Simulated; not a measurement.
Timings for Ga2P2: PBE, CCSD(T) and more

Ga2P2 has 4 atoms, and is taken here with a charge of +1 and with spin multiplicity 2. A run at the CCSD(T)/def2-TZVPP level (180 basis functions) needed 2.4 min, on 4 threads of an Arm Neoverse V2, building on an earlier run. Every run below took under five minutes.

Neighbour distances: Ga–P 2.55 Å, P–P 2.08 Å. Single points, computed with an electronic-structure code. Settings: unrestricted; no search from other starts. Hardware for each run: 4 threads of an Arm Neoverse V2.

Method     Basis                       Energy (hartree)  Correlation energy (hartree)  Wall time  Notes
PBE-D4     def2-TZVP (170 functions)   −4531.32492       –                             7.0 s      started from an earlier run
r²SCAN-D4  def2-TZVP (170 functions)   −4532.11974       –                             19 s       started from an earlier run
PBE0-D4    def2-TZVP (170 functions)   −4531.43971       –                             9.5 s
CCSD(T)    def2-TZVPP (180 functions)  −4528.48926       −0.71644                      2.4 min    28 frozen orbitals; started from an earlier run

No ratio to PBE-D4/def2-TZVP is drawn for r²SCAN-D4/def2-TZVP, PBE0-D4/def2-TZVP or CCSD(T)/def2-TZVPP, because of different settings or a start from an earlier run. ⟨S²⟩ of the unrestricted determinant reaches 1.21, against 0.75 for a pure spin state.

The CCSD(T)/def2-TZVPP run was launched with:
    dft run in.yaml --threads 4 --pin off --events-out ev --progress --plain --max-ram 4787MiB

Each time is the wall time of a single run on a host shared with other jobs, which makes it rough. The program was a development build of December 2026, and later builds may differ in speed. The results hold for the settings shown, and need not be converged.
